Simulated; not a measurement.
# The cost of calculations on Si3HOF

Si3HOF (SMILES F[Si]1=[Si]=[SiH]O1) has 6 atoms, and is taken here as neutral and with spin multiplicity 1. A run at the r²SCAN-D4/def2-SVP level (87 basis functions) took 1.6 s, on 1 thread of an Intel Xeon 6975P-C (Granite Rapids).

Neighbour distances: Si–Si 2.21 to 2.55 Å, Si–F 1.65 Å, Si–O 1.64 to 1.66 Å, Si–H 1.47 Å. Single points, run with an electronic-structure code. Each one ran with 1 thread of an Intel Xeon 6975P-C (Granite Rapids).

| Method | Basis | Energy (hartree) | HOMO–LUMO gap (eV) | Wall time | Notes |
| --- | --- | --- | --- | --- | --- |
| r²SCAN-D4 | def2-SVP (87 functions) | −1043.56547 | 0.78 | 1.6 s | no search from other starts |
| HF | STO-3G (38 functions) | −1029.12940 | – | 0.36 s |  |

No cost ratio is given, since the runs differ in settings.

The r²SCAN-D4/def2-SVP run was launched with `dft run input.yaml --threads 1 --pin off --max-ram 2610MiB --events-out events.jsonl --progress --plain --runs-dir runs`.

Each time is the wall time of a single run on a shared host, where other jobs can slow it. The program was a development build of December 2026, and later builds may differ in speed. Unless noted, its times include a search for a lower state from other starts. The results hold for the settings shown, and need not be converged.
